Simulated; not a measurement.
# The cost of calculations on COW

COW has 3 atoms, and is taken here as neutral and with spin multiplicity 1. A run at the CCSD(T)/def2-SVP level (60 basis functions) finished in 1.4 s, on 1 thread of an Arm Neoverse V1. Every run below took under five minutes.

Neighbour distances: W–C 1.83 Å, C–O 1.17 Å. Single points, computed with an electronic-structure code. Settings: core potential.

| Method | Basis | Energy (hartree) | Correlation energy (hartree) | Wall time | Hardware | Notes |
| --- | --- | --- | --- | --- | --- | --- |
| PBE | def2-TZVPP (118 functions) | −180.24296 | – | 21 s | 1 × NVIDIA H100 + 2 threads, AMD EPYC 7R13 (Zen 3) | unrestricted |
| B97M-V | def2-TZVPP (118 functions) | −180.28150 | – | 29 s | 1 × NVIDIA H100 + 2 threads, AMD EPYC 7R13 (Zen 3) | unrestricted |
| r²SCAN | def2-TZVPP (118 functions) | −180.30022 | – | 12 s | 1 × NVIDIA H100 + 2 threads, AMD EPYC 7R13 (Zen 3) | unrestricted |
| HF | def2-TZVPP (118 functions) | −179.04159 | – | 35 s | 1 thread, AMD EPYC 7R13 (Zen 3) | unrestricted |
| B3LYP | def2-TZVPP (118 functions) | −180.34346 | – | 4.4 s | 1 × NVIDIA H100 + 2 threads, AMD EPYC 7R13 (Zen 3) | unrestricted |
| PBE0 | def2-TZVPP (118 functions) | −180.17987 | – | 6.0 s | 1 × NVIDIA H100 + 2 threads, AMD EPYC 7R13 (Zen 3) | unrestricted |
| ωB97M-V | def2-TZVPP (118 functions) | −180.18847 | – | 24 s | 1 × NVIDIA H100 + 2 threads, AMD EPYC 7R13 (Zen 3) | unrestricted |
| B2PLYP | def2-TZVPP (118 functions) | −180.04662 | – | 17 s | 1 × NVIDIA H100 + 2 threads, AMD EPYC 7R13 (Zen 3) | 6 frozen orbitals; unrestricted |
| MP2 | def2-SVP (60 functions) | −179.45197 | −0.59682 | 3.1 s | 1 thread, Arm Neoverse V1 | no frozen orbitals |
| RPA@PBE | def2-TZVPP (118 functions) | −179.83607 | −0.84728 | 13 s | 1 × NVIDIA H100 + 2 threads, AMD EPYC 7R13 (Zen 3) | 6 frozen orbitals; unrestricted |

No ratio to PBE/def2-TZVPP is drawn for the higher levels, because of different hardware or settings or searches for a lower state. ⟨S²⟩ of the unrestricted determinant reaches 2.02, against 0.00 for a pure spin state.

Another geometry was used too. Neighbour distances: W–C 1.82 Å, C–O 1.13 Å. The geometry need not be a minimum. Single points, computed with an electronic-structure code. Settings: def2-SVP (60 functions); core potential. Each one ran with 1 thread of an Arm Neoverse V1.

| Method | Energy (hartree) | Correlation energy (hartree) | Wall time | Notes |
| --- | --- | --- | --- | --- |
| PBE | −180.09264 | – | 4.3 min | unrestricted |
| CCSD(T) | −179.33418 | −0.47896 | 1.4 s | 6 frozen orbitals; no search from other starts |

No cost ratio is given, since the runs differ in settings. ⟨S²⟩ of the unrestricted determinant reaches 1.37, against 0.00 for a pure spin state.

The CCSD(T)/def2-SVP run was launched with `dft run in.yaml --threads 1 --pin off --events-out ev --progress --plain --max-ram 2393MiB`.

Each time is the wall time of a single run on a host shared with other jobs, which makes it rough. Other jobs may have used the GPU too. The times of the program are those of a development build of December 2026. Unless noted, its times include a search for a lower state from other starts. Results belong to these settings; their convergence is not shown here.
